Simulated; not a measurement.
# The cost of calculations on Be4O4

Be4O4 has 8 atoms, and is taken here as neutral and with spin multiplicity 1. A run at the CCSD(T)/def2-TZVPP level (200 basis functions) took 2.6 min, on 4 threads of an Arm Neoverse V1, building on an earlier run.

Neighbour distances: Be–O 1.46 Å. Single points, computed with an electronic-structure code. Settings: no search from other starts; started from an earlier run. Hardware for each run: 4 threads of an Arm Neoverse V1.

| Method | Basis | Energy (hartree) | Correlation energy (hartree) | HOMO–LUMO gap (eV) | Wall time | Notes |
| --- | --- | --- | --- | --- | --- | --- |
| LDA | def2-TZVP (200 functions) | −357.56393 | – | 5.09 | 1.2 s |  |
| PBE-D4 | def2-TZVP (200 functions) | −360.06397 | – | 5.00 | 2.4 s | also forces |
| r²SCAN-D4 | def2-TZVP (200 functions) | −360.32259 | – | 5.82 | 3.9 s |  |
| HF | def2-TZVP (200 functions) | −358.62498 | – | 13.25 | 1.2 s |  |
| HSE06-D4 | def2-TZVP (200 functions) | −360.05436 | – | 6.53 | 2.8 s |  |
| PBE0-D4 | def2-TZVP (200 functions) | −360.07276 | – | 7.28 | 2.7 s |  |
| r²SCANh-D4 | def2-TZVP (200 functions) | −360.30136 | – | 6.63 | 4.5 s |  |
| PBE-QIDH | def2-TZVP (200 functions) | −360.04793 | – | – | 4.6 s | 4 frozen orbitals |
| MP2 | def2-TZVP (200 functions) | −359.82999 | −1.20500 | – | 2.2 s | 4 frozen orbitals |
| RPA@PBE | def2-TZVP (200 functions) | −360.41023 | −1.85368 | – | 4.9 s | 4 frozen orbitals |
| CCSD(T) | def2-TZVPP (200 functions) | −359.87827 | −1.25329 | – | 2.6 min | 4 frozen orbitals |

No ratio to PBE-D4/def2-TZVP is drawn for the higher levels, since the runs differ in settings.

The CCSD(T)/def2-TZVPP run was launched with `dft run in.yaml --threads 4 --pin off --events-out ev --progress --plain --max-ram 3916MiB`.

Each time is the wall time of a single run on a host shared with other jobs, which makes it rough. The times of the program are those of a development build of December 2026. The results hold for the settings shown, and need not be converged.
